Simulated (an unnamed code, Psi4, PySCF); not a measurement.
# Timings for SnH2O2F2: CCSD(T) and more

SnH2O2F2 (SMILES [OH][Sn]([OH])([F])[F]) has 7 atoms, and is taken here as neutral and with spin multiplicity 1. A run at the CCSD(T)/def2-TZVPP level (202 basis functions) took 40 s in the unnamed code, on 4 threads of an Intel Xeon 6975P-C (Granite Rapids).

Neighbour distances: Sn–F 1.90 Å, Sn–O 1.92 Å, O–H 0.96 Å. Single points, run with the unnamed code. Settings: core potential. Hardware for each run: 4 threads of an Intel Xeon 6975P-C (Granite Rapids).

| Method | Basis | Energy (hartree) | Correlation energy (hartree) | HOMO–LUMO gap (eV) | Dipole (D) | Wall time | Notes |
| --- | --- | --- | --- | --- | --- | --- | --- |
| BLYP-D4 | def2-TZVPP (202 functions) | −565.82963 | – | 4.66 | – | 0.95 s |  |
| revPBE-D4 | def2-TZVPP (202 functions) | −565.84236 | – | 4.81 | – | 1.0 s |  |
| B97M-V | def2-TZVPP (202 functions) | −565.78750 | – | 5.45 | – | 2.9 s |  |
| r²SCAN-D4 | def2-TZVPP (202 functions) | −565.83525 | – | 5.43 | 0.54 | 1.9 s | also forces |
| CAM-B3LYP-D4 | def2-TZVPP (202 functions) | −565.80444 | – | 10.09 | – | 1.7 s |  |
| HSE06-D4 | def2-TZVPP (202 functions) | −565.54455 | – | 6.78 | – | 1.6 s |  |
| PBE0-D4 | def2-TZVPP (202 functions) | −565.56069 | – | 7.57 | – | 1.4 s |  |
| B2PLYP | def2-TZVPP (202 functions) | −565.50089 | – | – | – | 3.5 s | 8 frozen orbitals |
| MP2 | def2-QZVPP (370 functions) | −565.01025 | −1.60781 | – | – | 7.0 s | 8 frozen orbitals |
| RPA@PBE | def2-TZVPP (202 functions) | −565.20275 | −1.90596 | – | – | 3.2 s | 8 frozen orbitals |
| CCSD(T) | def2-TZVPP (202 functions) | −564.71647 | −1.33565 | – | – | 40 s | 8 frozen orbitals |

At the same numerical settings on the same kind of machine, B2PLYP/def2-TZVPP took about 3.5 times as long as revPBE-D4/def2-TZVPP, RPA@PBE/def2-TZVPP about 3.2 times and CCSD(T)/def2-TZVPP about 40 times. No ratio to revPBE-D4/def2-TZVPP is drawn for r²SCAN-D4/def2-TZVPP or MP2/def2-QZVPP, since the runs differ in settings.

Neighbour distances: Sn–F 1.90 Å, Sn–O 1.92 Å, O–H 0.96 Å. Single points, run with PySCF 2.14.0. Settings: def2-TZVPP (202 functions); core potential. Each run used 1 thread of an AMD EPYC (Zen 3).

| Method | Energy (hartree) | Correlation energy (hartree) | HOMO–LUMO gap (eV) | Dipole (D) | Notes |
| --- | --- | --- | --- | --- | --- |
| PBE-D4 | −565.56277 | – | 4.66 | 0.26 |  |
| r²SCAN-D4 | −565.83493 | – | 5.36 | 0.24 |  |
| B3LYP-D4 | −565.98129 | – | 6.82 | 0.22 |  |
| B2PLYP | −565.50070 | – | – | – | 8 frozen orbitals |
| MP2 | −564.68443 | −1.30366 | – | – | 8 frozen orbitals |

No ratio to PBE-D4 is drawn for the higher levels, since the runs differ in settings.

Neighbour distances: Sn–F 1.90 Å, Sn–O 1.92 Å, O–H 0.96 Å. Single points, run with Psi4 1.11. Settings: density fitting; core potential. Each one ran with 2 threads of an AMD EPYC 7R43 (Zen 3).

| Method | Basis | Energy (hartree) | Correlation energy (hartree) | HOMO–LUMO gap (eV) | Dipole (D) | Notes |
| --- | --- | --- | --- | --- | --- | --- |
| PBE-D4 | def2-TZVPP (202 functions) | −565.56321 | – | 4.74 | 0.56 |  |
| r²SCAN-D4 | def2-TZVPP (202 functions) | −565.83549 | – | 5.43 | 0.55 |  |
| B3LYP-D4 | def2-TZVPP (202 functions) | −565.98154 | – | 6.89 | 0.54 |  |
| MP2 | def2-QZVPP (370 functions) | −565.00963 | −1.60742 | – | – | 8 frozen orbitals; density fitting for correlation |
| CCSD(T) | def2-TZVPP (202 functions) | −564.71700 | −1.33636 | – | – | 8 frozen orbitals; density fitting for correlation |

No ratio to PBE-D4/def2-TZVPP is drawn for the higher levels, since the runs differ in settings.

The CCSD(T)/def2-TZVPP (unnamed code) run was launched with `dft run in.yaml --threads 4 --pin off --events-out ev --progress --plain --max-ram 10444MiB`.

Times are wall-clock times, each measured once on a shared host, where other jobs can slow it. The times of the unnamed code are those of a development build of December 2026. Unless noted, its times include a search for a lower state from other starts. The results hold for the settings shown, and need not be converged.
